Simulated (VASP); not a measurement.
# The cost of calculations on Al16O

The system is a supercell of composition Al16O. A run at the r²SCAN level (17 atoms, 3×3×3 k mesh) needed 13 min in VASP, with 1 MPI rank on an AMD EPYC (Zen 5).

Cell: 17 atoms, edges of 6.996 Å, angles of 109.5°, 15.50 Å³ per atom. Single points with forces and stress, computed with VASP 6.6.1. Settings: no spin polarisation. Each run used 1 MPI rank on an AMD EPYC (Zen 5).

| Method | Basis | k mesh | Gap (eV) | Pressure (GPa) | Largest force (eV/Å) | Wall time |
| --- | --- | --- | --- | --- | --- | --- |
| PBE | PAW (Al, O), 520 eV | 6×6×6 | none | 3.0 | 0.066 | 38 min |
| r²SCAN | PAW (Al, O), 580 eV | 3×3×3 | none | −0.5 | 0.293 | 13 min |

No ratio is drawn from the two times, since the runs differ in settings. The time of r²SCAN includes a first step with PBE, which took 3.3 min.

Each step of the r²SCAN run was launched with `mpirun -np 1 vasp_std > vasp.out`.

Times are wall-clock times, each measured once on a shared host, where other jobs can slow it. The results hold for the settings shown, and need not be converged.
